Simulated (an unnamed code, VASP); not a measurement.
# The cost of calculations on Mg2P2O7

The system is a crystal of composition Mg2P2O7. A run at the r²SCAN level (11 atoms, 5×5×6 k mesh) took 17 min in VASP, with 1 MPI rank on an AMD EPYC (Zen 5).

Starting cell: 11 atoms, space group C2/m, edges of 5.318, 5.318 and 4.552 Å, angles of 98.5°, 98.5° and 104°, 11.02 Å³ per atom. Relaxation of cell and atoms, run with the unnamed code. Settings: plane waves to 420 eV with PAW; a 6×6×6 k mesh; no spin polarisation; PBE. Result: relaxed volume 11.05 Å³/atom, gap 5.32 eV.

Another cell: 11 atoms, space group C2/m, edges of 5.320, 5.320 and 4.562 Å, angles of 81.4°, 81.4° and 103.8°, 11.06 Å³ per atom. Single point with forces and stress, computed with VASP 6.6.1. Settings: plane waves to 660 eV with PAW (Mg, O, P); a 5×5×6 k mesh; no spin polarisation. r²SCAN took 17 min with 1 MPI rank on an AMD EPYC (Zen 5). Result: gap 4.84 eV, pressure −15.0 GPa, largest force 5.226 eV/Å.

The forces show that the atoms are well away from equilibrium. The time of r²SCAN includes a first step with PBE, which took 4.1 min.

Each step of the r²SCAN run was launched with `mpirun -np 1 vasp_std > vasp.out`.

Times are wall-clock times, each measured once on a host shared with other jobs, which makes it rough. The unnamed code was a development build of December 2026. Gaps are read on the k mesh, which can miss the band edges. The results hold for the settings shown, and need not be converged.
